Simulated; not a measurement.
# What HF and r²SCAN cost for C2H10SiSn

C2H10SiSn (SMILES [SiH3]C[CH2][SnH3]) has 14 atoms, and is taken here as neutral and with spin multiplicity 1. A run at the r²SCAN-D4/def2-SVP level (122 basis functions) finished in 2.1 s, on 2 threads of an Arm Neoverse V2. Every run below took under ten seconds.

Neighbour distances include: Sn–C 2.17 Å, Si–C 1.90 Å, C–C 1.52 Å, Sn–H 1.67 Å. Single points, run with an electronic-structure code. Each one ran with 2 threads of an Arm Neoverse V2.
- r²SCAN-D4 (def2-SVP, 122 functions; no search from other starts; core potential): 2.1 s; energy −585.81815 hartree
- HF (STO-3G, 56 functions): 0.40 s; energy −6329.55797 hartree

No cost ratio is given, since the runs differ in settings.

The r²SCAN-D4/def2-SVP run was launched with `dft run input.yaml --threads 2 --pin off --max-ram 4350MiB --events-out events.jsonl --progress --plain --runs-dir runs`.

Times are wall-clock times, each measured once on a host shared with other jobs, which makes it rough. The times of the program are those of a development build of December 2026. Unless noted, its times include a search for a lower state from other starts. Results belong to these settings; their convergence is not shown here.
